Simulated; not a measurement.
# Timings for C6H4O2: r²SCAN, CCSD(T) and more

C6H4O2 (SMILES C#Cc1coc(O)c1) has 12 atoms, and is taken here as neutral and with spin multiplicity 1. A run at the CCSD(T)/def2-SVP level (132 basis functions) needed 76 s, on 2 threads of an Intel Xeon at 2.5 GHz (Skylake/Cascade Lake). Every run below took under five minutes.

Neighbour distances: C–O 1.34 to 1.36 Å, C–C 1.21 to 1.45 Å, O–H 0.97 Å, C–H 1.07 to 1.09 Å. Single points, computed with an electronic-structure code. Each one ran with 2 threads of an Intel Xeon at 2.5 GHz (Skylake/Cascade Lake).

| Method | Basis | Energy (hartree) | Correlation energy (hartree) | Wall time | Notes |
| --- | --- | --- | --- | --- | --- |
| MP2 | def2-TZVPP (304 functions) | −380.69623 | −1.38712 | 40 s | 8 frozen orbitals |
| CCSD(T) | def2-SVP (132 functions) | −380.07573 | −1.20453 | 76 s | 8 frozen orbitals |

No ratio is drawn from the two times, since the runs differ in settings.

Another geometry was used too. Neighbour distances: C–O 1.34 to 1.35 Å, C–C 1.20 to 1.43 Å, O–H 0.96 Å, C–H 1.05 to 1.07 Å. Single point, run with an electronic-structure code. Settings: def2-SVP (132 functions); no search from other starts. r²SCAN-D4 took 5.4 s on 2 threads of an Intel Xeon at 2.5 GHz (Skylake/Cascade Lake). Result: energy −380.90076 hartree, HOMO–LUMO gap 4.27 eV.

The CCSD(T)/def2-SVP run was launched with `dft run input.yaml --threads 2 --pin off --max-ram 5220MiB --events-out events.jsonl --progress --plain --runs-dir runs`.

Times are wall-clock times, each measured once on a host shared with other jobs, which makes it rough. The times of the program are those of a development build of December 2026. Unless noted, its times include a search for a lower state from other starts. The results hold for the settings shown, and need not be converged.
